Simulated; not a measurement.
# Timings for C2H2GaSn: HF and r²SCAN

C2H2GaSn has 6 atoms, and is taken here with a charge of +1 and with spin multiplicity 1. A run at the r²SCAN-D4/def2-SVP level (96 basis functions) needed 3.9 s, on 1 thread of an Arm Neoverse V1. Every run below took under ten seconds.

Neighbour distances: Sn–C 2.11 Å, C–C 1.34 Å, C–H 1.09 to 1.10 Å. No bond of normal length joins C2H2Sn and Ga, which come within 2.54 Å. Single points, computed with an electronic-structure code. Each one ran with 1 thread of an Arm Neoverse V1.

| Method | Basis | Energy (hartree) | Wall time | Notes |
| --- | --- | --- | --- | --- |
| r²SCAN-D4 | def2-SVP (96 functions) | −2215.97080 | 3.9 s | no search from other starts; core potential |
| HF | STO-3G (57 functions) | −7939.81411 | 7.8 s |  |

No cost ratio is given, since the runs differ in settings.

The r²SCAN-D4/def2-SVP run was launched with `dft run input.yaml --threads 1 --pin off --max-ram 2610MiB --events-out events.jsonl --progress --plain --runs-dir runs`.

Times are wall-clock times, each measured once on a host shared with other jobs, which makes it rough. The program was a development build of December 2026, and later builds may differ in speed. Unless noted, its times include a search for a lower state from other starts. Results belong to these settings; their convergence is not shown here.
